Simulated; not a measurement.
# Be8O8 at 2 levels of theory: results, times and hardware

Be8O8 has 16 atoms, and is taken here with a charge of −1 and with spin multiplicity 2. A run at the PBE0-D4/def2-TZVP level (400 basis functions) needed 14 s, on one NVIDIA H100 GPU and 2 threads of an AMD EPYC 7R13 (Zen 3). Every run below took under a minute.

Neighbour distances: Be–O 1.39 to 1.81 Å, Be–Be 2.21 to 2.38 Å. Single points, run with an electronic-structure code. Settings: def2-TZVP (400 functions); unrestricted; no search from other starts. Each one ran with one NVIDIA H100 GPU and 2 threads of an AMD EPYC 7R13 (Zen 3).
- PBE-D4 (started from an earlier run): 5.5 s; energy −720.23921 hartree
- PBE0-D4: 14 s; energy −720.25269 hartree

No cost ratio is given, since the runs differ in settings.

The PBE0-D4 run was launched with `dft run in.yaml --threads 2 --pin off --events-out ev --progress --plain --max-ram 32768MiB --backend cuda --devices 0, --max-vram 18GiB`.

Times are wall-clock times, each measured once on a shared host, where other jobs can slow it. Other jobs may have used the GPU too. The times of the program are those of a development build of December 2026. The results hold for the settings shown, and need not be converged.
